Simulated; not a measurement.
# BGe2H4F: results and run times by method

BGe2H4F has 8 atoms, and is taken here as neutral and with spin multiplicity 1. A run at the CCSD(T)/def2-SVP level (112 basis functions) took 8.1 s, on 2 threads of an Intel Xeon 6975P-C (Granite Rapids).

Neighbour distances include: Ge–Ge 2.55 Å, Ge–F 1.97 to 2.07 Å, B–Ge 2.24 to 2.25 Å, Ge–H 1.72 Å. Single points, run with an electronic-structure code. Each run used 2 threads of an Intel Xeon 6975P-C (Granite Rapids).
- MP2 (def2-TZVPP, 214 functions; 20 frozen orbitals): 3.9 s; energy −4278.07632 hartree, correlation energy −0.87553 hartree
- CCSD(T) (def2-SVP, 112 functions; 20 frozen orbitals): 8.1 s; energy −4277.30025 hartree, correlation energy −0.78610 hartree

No cost ratio is given, since the runs differ in settings.

The CCSD(T)/def2-SVP run was launched with `dft run input.yaml --threads 2 --pin off --max-ram 4350MiB --events-out events.jsonl --progress --plain --runs-dir runs`.

Each time is the wall time of a single run on a shared host, where other jobs can slow it. The times of the program are those of a development build of December 2026. Unless noted, its times include a search for a lower state from other starts. Results belong to these settings; their convergence is not shown here.
